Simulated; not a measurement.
# The cost of calculations on CH4GaN

CH4GaN has 7 atoms, and is taken here as neutral and with spin multiplicity 1. A run at the r²SCAN-D4/def2-SVP level (80 basis functions) needed 2.7 s, on 1 thread of an Intel Xeon at 2.5 GHz (Skylake/Cascade Lake).

Neighbour distances: Ga–N 1.89 Å, C–N 1.25 Å, C–H 1.10 Å. No bond of normal length joins CH2GaN, H and H, which come within 0.80 Å. Single points, computed with an electronic-structure code. Each one ran with 1 thread of an Intel Xeon at 2.5 GHz (Skylake/Cascade Lake).
- r²SCAN-D4 (def2-SVP, 80 functions; no search from other starts): 2.7 s; energy −2019.67153 hartree
- HF (STO-3G, 32 functions): 1.6 s; energy −1994.20850 hartree

No cost ratio is given, since the runs differ in settings.

The r²SCAN-D4/def2-SVP run was launched with `dft run input.yaml --threads 1 --pin off --max-ram 2610MiB --events-out events.jsonl --progress --plain --runs-dir runs`.

Each time is the wall time of a single run on a shared host, where other jobs can slow it. The times of the program are those of a development build of December 2026. Unless noted, its times include a search for a lower state from other starts. The results hold for the settings shown, and need not be converged.
